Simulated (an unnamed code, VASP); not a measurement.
# What PBE and HSE06 cost for MgIF

The system is a slab of composition MgIF. A run at the HSE06 level (3 atoms, 6×6×1 k mesh) took 50 s in the unnamed code, on 4 threads of an AMD EPYC 9R45 (Zen 5).

Cell: 3 atoms, edges of 3.714, 3.714 and 29.256 Å, angles of 90°, 90° and 120°. Single points with forces, stress and bands on a path, run with the unnamed code. Settings: no spin polarisation. Each one ran with 4 threads of an AMD EPYC 9R45 (Zen 5).

| Method | Basis | k mesh | Gap (eV) | Largest force (eV/Å) | Wall time | Notes |
| --- | --- | --- | --- | --- | --- | --- |
| PBE | PAW, 420 eV | 12×12×1 | 1.50 | 0.152 | 2.5 s |  |
| r²SCAN | PAW, 500 eV | 12×12×1 | 2.00 | 0.001 | 4.1 s |  |
| HSE06 | PAW, 420 eV | 6×6×1 | 2.39 | 0.014 | 50 s | also fields on a grid |
| PBE0 | PAW, 420 eV | 6×6×1 | 3.09 | 0.011 | 54 s |  |

No ratio to PBE is drawn for r²SCAN, HSE06 or PBE0, since the runs differ in settings.

The cell is the same as above. Single points with forces and stress, computed with VASP 6.6.1. Settings: plane waves to 520 eV with PAW (F, I, Mg); no spin polarisation.

| Method | k mesh | Gap (eV) | Largest force (eV/Å) | Notes |
| --- | --- | --- | --- | --- |
| LDA | 12×12×1 | 1.34 | 0.265 |  |
| r²SCAN | 12×12×1 | 1.97 | 0.029 |  |
| HSE06 | 6×6×1 | 2.38 | 0.037 | also fields on a grid |

From LDA to r²SCAN the gap goes from 1.34 to 1.97 eV.

The starting cell is the same as above. Relaxation of the atoms and part of the cell, computed with the unnamed code. Further output: fields on a grid. Settings: plane waves to 420 eV with PAW; a 6×6×1 k mesh; no spin polarisation. HSE06 took 2.6 min on 4 threads of an AMD EPYC 9R45 (Zen 5). Result: gap 2.34 eV.

Another structure of this composition, at the start: 3 atoms, edges of 3.730, 3.730 and 29.256 Å, angles of 90°, 90° and 120°. Relaxations of the atoms and part of the cell, computed with the unnamed code. Settings: a 12×12×1 k mesh; no spin polarisation. Each one ran with 4 threads of an AMD EPYC 9R45 (Zen 5).

| Method | Basis | Gap (eV) | Wall time |
| --- | --- | --- | --- |
| LDA | PAW, 420 eV | 1.02 | 5.4 s |
| r²SCAN | PAW, 500 eV | 2.00 | 15 s |

No ratio is drawn from the two times, since the runs differ in settings.

The HSE06 (unnamed code, single point) run was launched with `dft run input.yaml --threads 4 --pin off --max-ram 5529MiB --backend cpu --events-out ev --progress --plain --runs-dir out`.

Times are wall-clock times, each measured once on a shared host, where other jobs can slow it. The unnamed code was a development build of December 2026, and later builds may differ in speed. Gaps lie between the cell's highest filled and lowest empty level on the k mesh. Results belong to these settings; their convergence is not shown here.
